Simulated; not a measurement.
# The cost of calculations on Mo24CoS48

The system is a supercell of composition Mo24CoS48 with a charge of +2 per cell. A run at the r²SCAN level (73 atoms, 1×1×1 shifted k mesh) finished in 20 s, on one NVIDIA H100 GPU and 4 threads of an AMD EPYC 7R13 (Zen 3).

Cell: 73 atoms, edges of 10.816, 10.816 and 12.083 Å, angles of 90°, 90° and 120°, 16.77 Å³ per atom. Single point with forces, run with an electronic-structure code. Settings: plane waves to 500 eV with PAW (an earlier set); a 1×1×1 shifted k mesh; spin-polarised; total moment held. r²SCAN took 20 s on one NVIDIA H100 GPU and 4 threads of an AMD EPYC 7R13 (Zen 3). Result: gap 0.07 eV, net moment 1.00 μB.

Starting cell: 73 atoms, edges of 10.816, 10.816 and 12.083 Å, angles of 90°, 90° and 120°, 16.77 Å³ per atom. Its atoms' positions may differ from those above. Relaxation of the atoms, computed with an electronic-structure code. Settings: plane waves to 420 eV with PAW (an earlier set); a 1×1×1 shifted k mesh; spin-polarised; total moment held. PBE took 38 s on one NVIDIA H100 GPU and 4 threads of an AMD EPYC 7R13 (Zen 3). Result: gap 0.15 eV, net moment 1.00 μB.

Each time is the wall time of a single run on a host shared with other jobs, which makes it rough. Other jobs may have used the GPU too. The program was a development build of December 2026, and later builds may differ in speed. With spin, its times can include a search for a lower state. Gaps lie between the cell's highest filled and lowest empty level on the k mesh. Some runs may not have reached the lowest state. Results belong to these settings; their convergence is not shown here.
